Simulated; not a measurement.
# KReO4 at 3 levels of theory: results, times and hardware

The system is a crystal of composition KReO4. A run at the HSE06 level (12 atoms, 2×2×2 k mesh) needed 99 s, on 4 threads of an Arm Neoverse V1. Every run below took under five minutes.

Cell: 12 atoms, space group I4_1/a, edges of 7.438 Å, angles of 135°, 135° and 65.6°, 16.91 Å³ per atom. Single points with forces, stress, DOS, Bader charges, populations and fields on a grid, run with an electronic-structure code. Settings: no spin polarisation. Hardware for each run: 4 threads of an Arm Neoverse V1.

| Method | Basis | k mesh | Gap (eV) | Pressure (GPa) | Largest force (eV/Å) | Wall time | Notes |
| --- | --- | --- | --- | --- | --- | --- | --- |
| r²SCAN | PAW (an earlier set), 500 eV | 6×6×6 | 4.59 | 0.0 | 0.001 | 71 s | also bands on a path |
| HSE06 | PAW (an earlier set), 420 eV | 2×2×2 | 5.68 | −1.2 | 0.668 | 99 s | also bands on a path |
| PBE0 | PAW (an earlier set), 420 eV | 2×2×2 | 6.46 | −1.2 | 0.665 | 47 s |  |

No ratio to r²SCAN is drawn for HSE06 or PBE0, since the runs differ in settings.

Starting cell: 12 atoms, space group I4_1/a, edges of 7.496 Å, angles of 135.6°, 135.6° and 64.5°, 16.92 Å³ per atom. Relaxation of cell and atoms, run with an electronic-structure code. Settings: plane waves to 500 eV with PAW (an earlier set); a 2×2×2 k mesh; no spin polarisation. r²SCAN took 42 s on 4 threads of an Arm Neoverse V1. Result: relaxed volume 16.91 Å³/atom, gap 4.59 eV.

The HSE06 run was launched with `dft run input.yaml --threads 4 --pin off --max-ram 10240MiB --backend cpu --events-out ev --progress --plain --runs-dir out`.

Times are wall-clock times, each measured once on a host shared with other jobs, which makes it rough. The program was a development build of December 2026, and later builds may differ in speed. Gaps are read on the k mesh, which can miss the band edges. The 2×2×2 mesh is coarse, and a denser one would cost more. Results belong to these settings; their convergence is not shown here.
